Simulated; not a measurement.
# What HF and r²SCAN cost for C2H4NaO

C2H4NaO has 8 atoms, and is taken here with a charge of −1 and with spin multiplicity 1. A run at the r²SCAN-D4/def2-SVPD level (113 basis functions) needed 1.7 s, on 2 threads of an Arm Neoverse V2. Every run below took under ten seconds.

Neighbour distances include: Na–O 1.99 Å, C–C 1.20 Å, Na–H 1.64 Å, O–H 0.96 Å. No bond of normal length joins C2H2 and NaH2O, which come within 1.66 Å. Single points, run with an electronic-structure code. Each one ran with 2 threads of an Arm Neoverse V2.

| Method | Basis | Energy (hartree) | Wall time | Notes |
| --- | --- | --- | --- | --- |
| r²SCAN-D4 | def2-SVPD (113 functions) | −315.77477 | 1.7 s | no search from other starts |
| HF | STO-3G (28 functions) | −310.42500 | 0.08 s |  |

No cost ratio is given, since the runs differ in settings.

The r²SCAN-D4/def2-SVPD run was launched with `dft run input.yaml --threads 2 --pin off --max-ram 4350MiB --events-out events.jsonl --progress --plain --runs-dir runs`.

Each time is the wall time of a single run on a host shared with other jobs, which makes it rough. The times of the program are those of a development build of December 2026. Unless noted, its times include a search for a lower state from other starts. The results hold for the settings shown, and need not be converged.
